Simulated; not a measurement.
# The cost of calculations on C2H2Li

C2H2Li (SMILES [LiH-][C]#C) has 5 atoms, and is taken here with a charge of −1 and with spin multiplicity 1. A run at the CCSD(T)/def2-TZVPPD level (130 basis functions) needed 10 s, on 2 threads of an Intel Xeon at 2.5 GHz (Skylake/Cascade Lake). Every run below took under a minute.

Neighbour distances: C–C 1.23 Å, Li–C 2.02 Å, C–H 1.07 Å, Li–H 1.72 Å. Single points, computed with an electronic-structure code. Each run used 2 threads of an Intel Xeon at 2.5 GHz (Skylake/Cascade Lake).

| Method | Basis | Energy (hartree) | Correlation energy (hartree) | HOMO–LUMO gap (eV) | Wall time | Notes |
| --- | --- | --- | --- | --- | --- | --- |
| PBE0 | def2-TZVPD (109 functions) | −84.78345 | – | 4.63 | 3.6 s | also forces |
| CCSD(T) | def2-TZVPPD (130 functions) | −84.72263 | −0.41278 | – | 10 s | 2 frozen orbitals |

No cost ratio is given, since the runs differ in settings.

Another geometry was used too. Neighbour distances: C–C 1.21 Å, Li–C 1.97 Å, C–H 1.08 Å, Li–H 1.49 Å. Single point, computed with an electronic-structure code. Settings: def2-SVPD (68 functions); no search from other starts. r²SCAN-D4 took 1.5 s on 2 threads of an Intel Xeon at 2.5 GHz (Skylake/Cascade Lake). Result: energy −84.74381 hartree.

The CCSD(T)/def2-TZVPPD run was launched with `dft run input.yaml --threads 2 --pin off --max-ram 4350MiB --events-out events.jsonl --progress --plain --runs-dir runs`.

Times are wall-clock times, each measured once on a shared host, where other jobs can slow it. The times of the program are those of a development build of December 2026. Unless noted, its times include a search for a lower state from other starts. Results belong to these settings; their convergence is not shown here.
